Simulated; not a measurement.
What HF and r²SCAN cost for CH7AlCaGe

CH7AlCaGe has 11 atoms, and is taken here as neutral and with spin multiplicity 1. A run at the r²SCAN-D4/def2-SVP level (123 basis functions) needed 3.6 s, on 2 threads of an Arm Neoverse V2. Every run below took under ten seconds.

Neighbour distances include: Ca–Ge 2.64 Å, Al–Ge 2.42 Å, Ca–Al 2.95 Å, Ge–H 1.72 Å. No bond of normal length joins CH4 and CaAlGeH3, which come within 3.02 Å. Single points, computed with an electronic-structure code. Each one ran with 2 threads of an Arm Neoverse V2.

Method     Basis                     Energy (hartree)  Wall time  Notes
r²SCAN-D4  def2-SVP (123 functions)  −3038.73942       3.6 s      no search from other starts
HF         STO-3G (52 functions)     −3002.07368       0.32 s

No ratio is drawn from the two times, since the runs differ in settings.

The r²SCAN-D4/def2-SVP run was launched with:
    dft run input.yaml --threads 2 --pin off --max-ram 4350MiB --events-out events.jsonl --progress --plain --runs-dir runs

Each time is the wall time of a single run on a host shared with other jobs, which makes it rough. The times of the program are those of a development build of December 2026. Unless noted, its times include a search for a lower state from other starts. Results belong to these settings; their convergence is not shown here.
